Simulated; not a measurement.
# How long does PBE0 take for ZrHSeF3?

ZrHSeF3 (SMILES [F][Zr]([F])([F])[SeH]) has 6 atoms, and is taken here as neutral and with spin multiplicity 3, which need not be its ground state. A run at the PBE0/def2-TZVPD level (226 basis functions) finished in 55 s, on 2 threads of an Arm Neoverse V1. Every run below took under a minute.

Neighbour distances: Zr–Se 2.93 Å, Zr–F 1.86 Å, Se–H 1.49 Å. Single points, computed with an electronic-structure code. Settings: unrestricted. Each one ran with 2 threads of an Arm Neoverse V1.

| Method | Basis | Energy (hartree) | Wall time | Notes |
| --- | --- | --- | --- | --- |
| r²SCAN-D4 | def2-SVP (110 functions) | −2748.27515 | 6.9 s | no search from other starts; core potential |
| HF | STO-3G (61 functions) | −6171.70131 | 3.3 s |  |

No ratio is drawn from the two times, since the runs differ in settings.

Another geometry was used too. Neighbour distances: Zr–Se 2.58 Å, Zr–F 1.89 Å, Se–H 1.48 Å. Single point, computed with an electronic-structure code. Settings: def2-TZVPD (226 functions); unrestricted; core potential. PBE0 took 55 s on 2 threads of an Arm Neoverse V1. Result: energy −2748.44617 hartree.

The PBE0/def2-TZVPD run was launched with `dft run input.yaml --threads 2 --pin off --max-ram 5220MiB --events-out events.jsonl --progress --plain --runs-dir runs`.

Times are wall-clock times, each measured once on a shared host, where other jobs can slow it. The program was a development build of December 2026, and later builds may differ in speed. Unless noted, its times include a search for a lower state from other starts. Results belong to these settings; their convergence is not shown here.
